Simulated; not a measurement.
# C6H4ClFO: results and run times by method

C6H4ClFO (SMILES Oc1cc(Cl)ccc1F) has 13 atoms, and is taken here as neutral and with spin multiplicity 1. A run at the CCSD(T)/def2-SVP level (150 basis functions) needed 44 s, on 4 threads of an AMD EPYC 7R43 (Zen 3). Every run below took under a minute.

Neighbour distances include: C–Cl 1.75 Å, C–F 1.36 Å, C–O 1.35 Å, C–C 1.39 to 1.41 Å. Single points, run with an electronic-structure code. Hardware for each run: 4 threads of an AMD EPYC 7R43 (Zen 3).

| Method | Basis | Energy (hartree) | Correlation energy (hartree) | Wall time | Notes |
| --- | --- | --- | --- | --- | --- |
| MP2 | def2-TZVPP (346 functions) | −865.10196 | −1.60845 | 12 s | 13 frozen orbitals |
| CCSD(T) | def2-SVP (150 functions) | −864.22992 | −1.36432 | 44 s | 13 frozen orbitals |

No ratio is drawn from the two times, since the runs differ in settings.

Another geometry was used too. Neighbour distances include: C–Cl 1.72 Å, C–F 1.36 Å, C–O 1.35 Å, C–C 1.38 to 1.40 Å. Single point, run with an electronic-structure code. Settings: def2-SVP (150 functions); no search from other starts. r²SCAN-D4 took 2.4 s on 4 threads of an AMD EPYC 7R43 (Zen 3). Result: energy −865.62463 hartree.

The CCSD(T)/def2-SVP run was launched with `dft run input.yaml --threads 4 --pin off --max-ram 7830MiB --events-out events.jsonl --progress --plain --runs-dir runs`.

Each time is the wall time of a single run on a shared host, where other jobs can slow it. The times of the program are those of a development build of December 2026. Unless noted, its times include a search for a lower state from other starts. The results hold for the settings shown, and need not be converged.
